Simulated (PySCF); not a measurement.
C4H9N: results and run times by method

C4H9N (SMILES C=CCNC) has 14 atoms, and is taken here as neutral and with spin multiplicity 1. An NMR calculation at the PBE0/pcSseg-1 level (130 basis functions) finished in 11 s in PySCF, on 1 thread of an Arm Neoverse V2.

Neighbour distances: C–N 1.45 to 1.46 Å, C–C 1.32 to 1.50 Å, N–H 1.02 Å, C–H 1.08 to 1.10 Å. NMR calculations with field gradients, computed with PySCF 2.14.0 (with in-house routines). Settings: density fitting. Hardware for each run: 1 thread of an Arm Neoverse V2.

Method  Basis                     Mean C shielding (ppm)  Mean H shielding (ppm)  HOMO–LUMO gap (eV)  Wall time  Notes
BP86    6-311G** (144 functions)  96.5                    28.42                   4.13                16 s       also a triplet excitation
PBE0    pcSseg-1 (130 functions)  95.8                    28.16                   6.54                11 s       also fields on a grid

No ratio is drawn from the two times, since the runs differ in settings.

Each time is the wall time of a single run on a shared host, where other jobs can slow it. Results belong to these settings; their convergence is not shown here.
